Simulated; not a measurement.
# NiS2 at 5 levels of theory: results, times and hardware

The system is a crystal of composition NiS2. A run at the HSE06 level (3 atoms, 6×6×6 k mesh) needed 2.7 min, on 2 threads of an Arm Neoverse V1. Every run below took under five minutes.

Cell: 3 atoms, space group R-3m, edges of 6.186 Å, angles of 31°, 18.54 Å³ per atom. Single points with forces and stress, computed with an electronic-structure code. Settings: no spin polarisation.

| Method | Basis | k mesh | Gap (eV) | Pressure (GPa) | Largest force (eV/Å) | Wall time | Hardware | Notes |
| --- | --- | --- | --- | --- | --- | --- | --- | --- |
| PBE | PAW, 420 eV | 6×6×6 | 0.37 | 2.9 | 0.023 | 1.4 s | 4 threads, Arm Neoverse N1 |  |
| r²SCAN | PAW, 500 eV | 10×10×10 | 0.27 | 1.0 | 0.026 | 12 s | 2 threads, Arm Neoverse V1 | also bands on a path |
| HSE06 | PAW, 420 eV | 6×6×6 | 0.94 | −0.4 | 0.219 | 2.7 min | 2 threads, Arm Neoverse V1 | also bands on a path and fields on a grid |
| PBE0 | PAW, 420 eV | 6×6×6 | 1.60 | −0.6 | 0.231 | 2.4 min | 2 threads, Arm Neoverse V1 | also bands on a path |

No ratio to PBE is drawn for r²SCAN, HSE06 or PBE0, since the runs differ in hardware and settings. From PBE to HSE06 the gap goes from 0.37 to 0.94 eV.

Starting cell: 3 atoms, space group R-3m, edges of 5.470 Å, angles of 35.3°, 16.24 Å³ per atom. Relaxation of cell and atoms, run with an electronic-structure code. Settings: plane waves to 500 eV with PAW; an 8×8×8 k mesh; no spin polarisation. r²SCAN+rVV10 took 44 s on 2 threads of an Intel Xeon Platinum 8259CL (Cascade Lake). Result: relaxed volume 16.78 Å³/atom, no gap.

The HSE06 run was launched with `dft run input.yaml --threads 2 --pin off --max-ram 2211MiB --backend cpu --events-out ev --progress --plain --runs-dir out`.

Each time is the wall time of a single run on a shared host, where other jobs can slow it. The program was a development build of December 2026, and later builds may differ in speed. Gaps are read on the k mesh, which can miss the band edges. Results belong to these settings; their convergence is not shown here.
